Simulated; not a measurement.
# Be5Zn7Te5Se7 at 2 levels of theory: results, times and hardware

The system is an interface cell of composition Be5Zn7Te5Se7. A run at the HSE06 level (24 atoms, 4×4×1 k mesh) needed 20 s, on one NVIDIA GB200 GPU and 8 threads of an Arm Neoverse V2.

Cell: 24 atoms, edges of 3.963, 3.963 and 33.840 Å, angles of 90°. Single point with forces, populations and analysis of states, computed with an electronic-structure code. Settings: plane waves to 420 eV with PAW; a 4×4×1 k mesh; no spin polarisation. HSE06 took 20 s on one NVIDIA GB200 GPU and 8 threads of an Arm Neoverse V2. Result: gap 2.11 eV, largest force 0.168 eV/Å.

Another structure of this composition, at the start: 24 atoms, edges of 3.963, 3.963 and 33.804 Å, angles of 90°. Relaxation of the atoms and part of the cell, computed with an electronic-structure code. Further output: populations. Settings: plane waves to 420 eV with PAW; a 6×6×1 k mesh; no spin polarisation. PBEsol took 6.6 s on one NVIDIA GB200 GPU and 8 threads of an Arm Neoverse V2. Result: gap 1.11 eV.

The HSE06 run was launched with `dft run in.yaml --threads 8 --pin off --max-ram 118750MiB --runs-dir r --events-out ev --progress --plain --backend cuda --devices 0, --max-vram 170GiB`.

Each time is the wall time of a single run on a host shared with other jobs, which makes it rough. Other jobs may have used the GPU too. The times of the program are those of a development build of December 2026. Gaps lie between the cell's highest filled and lowest empty level on the k mesh. The results hold for the settings shown, and need not be converged.
